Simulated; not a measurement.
# The cost of calculations on SrZn3

The system is a crystal of composition SrZn3. A run at the r²SCAN level (4 atoms, 4×4×4 k mesh) took 3.6 s, on 1 thread of an Intel Xeon 6975P-C (Granite Rapids). Every run below took under a minute.

Starting cell: 4 atoms, space group Fm-3m, edges of 4.534 Å, angles of 60°, 16.48 Å³ per atom. Relaxation of cell and atoms, run with an electronic-structure code. Settings: plane waves to 420 eV with PAW; a 6×6×6 k mesh; no spin polarisation. PBE took 18 s on 1 thread of an Arm Neoverse V2. Result: relaxed volume 21.28 Å³/atom, no gap.

Another cell: 4 atoms, space group Fm-3m, edges of 5.216 Å, angles of 60°, 25.08 Å³ per atom. Single point with forces and stress, run with an electronic-structure code. Settings: plane waves to 500 eV with PAW; a 4×4×4 k mesh; no spin polarisation. r²SCAN took 3.6 s on 1 thread of an Intel Xeon 6975P-C (Granite Rapids). Result: no gap, pressure −4.8 GPa.

The r²SCAN run was launched with `dft run input.yaml --threads 1 --pin off --max-ram 2560MiB --backend cpu --events-out ev --progress --plain --runs-dir out`.

Each time is the wall time of a single run on a shared host, where other jobs can slow it. The times of the program are those of a development build of December 2026. The results hold for the settings shown, and need not be converged.
